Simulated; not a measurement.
How long does RPA@PBE take for TiSe2?

TiSe2 has 3 atoms, and is taken here as neutral and with spin multiplicity 5, which need not be its ground state. A run at the RPA@PBE/def2-TZVP level (141 basis functions) needed 2.8 s, on 4 threads of an Intel Xeon Platinum 8581C (Emerald Rapids), building on an earlier run. Every run below took under a minute.

Neighbour distances: Se–Se 2.26 Å, Ti–Se 2.62 Å. Single points, computed with an electronic-structure code. Settings: def2-TZVP (141 functions); unrestricted; no search from other starts; started from an earlier run. Each one ran with 4 threads of an Intel Xeon Platinum 8581C (Emerald Rapids).

Method      Energy (hartree)  Correlation energy (hartree)  Wall time  Notes
BLYP-D4     −5652.66851       –                             2.9 s
PBE-D4      −5651.62235       –                             2.2 s
r²SCAN-D4   −5652.51000       –                             10 s
PBE0-D4     −5651.79739       –                             6.0 s
r²SCANh-D4  −5652.49539       –                             9.5 s
ωB97M-V     −5652.22923       –                             30 s
PBE-QIDH    −5651.01823       –                             7.0 s      23 frozen orbitals
MP2         −5648.93465       −0.76288                      3.8 s      23 frozen orbitals
RPA@PBE     −5649.30394       −1.22864                      2.8 s      23 frozen orbitals

No ratio to PBE-D4 is drawn for the higher levels, because of a start from an earlier run.

The RPA@PBE run was launched with:
    dft run in.yaml --threads 4 --pin off --events-out ev --progress --plain --max-ram 3916MiB

Each time is the wall time of a single run on a host shared with other jobs, which makes it rough. The times of the program are those of a development build of December 2026. The results hold for the settings shown, and need not be converged.
